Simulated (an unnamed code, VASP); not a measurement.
MoIn2As4 at 2 levels of theory: results, times and hardware

The system is a crystal of composition MoIn2As4. A relaxation of cell and atoms at the r²SCAN+rVV10 level (7 atoms, 4×4×6 k mesh) finished in 95 min in VASP, with 1 MPI rank on an Intel Xeon.

Starting cell: 7 atoms, space group P4/mmm, edges of 6.158, 6.158 and 4.161 Å, angles of 90°, 22.54 Å³ per atom. Relaxation of cell and atoms, computed with VASP 6.6.1. Settings: plane waves to 550 eV with PAW (As, In_d, Mo_sv); a 4×4×6 k mesh; no spin polarisation. r²SCAN+rVV10 took 95 min with 1 MPI rank on an Intel Xeon. Result: relaxed volume 23.41 Å³/atom, no gap.

The time of r²SCAN+rVV10 includes a first relaxation with PBE, which took 26 min.

Starting cell: 7 atoms, space group P1, edges of 6.163, 6.063 and 4.179 Å, angles of 89.9°, 90.2° and 89.7°, 22.31 Å³ per atom. Relaxation of cell and atoms, computed with the unnamed code. Settings: plane waves to 420 eV with PAW; a 4×4×4 k mesh; no spin polarisation; PBEsol. Result: relaxed volume 21.49 Å³/atom, no gap.

Each step of the r²SCAN+rVV10 run was launched with:
    mpirun -np 1 vasp_std > vasp.out

Each time is the wall time of a single run on a host shared with other jobs, which makes it rough. The results hold for the settings shown, and need not be converged.
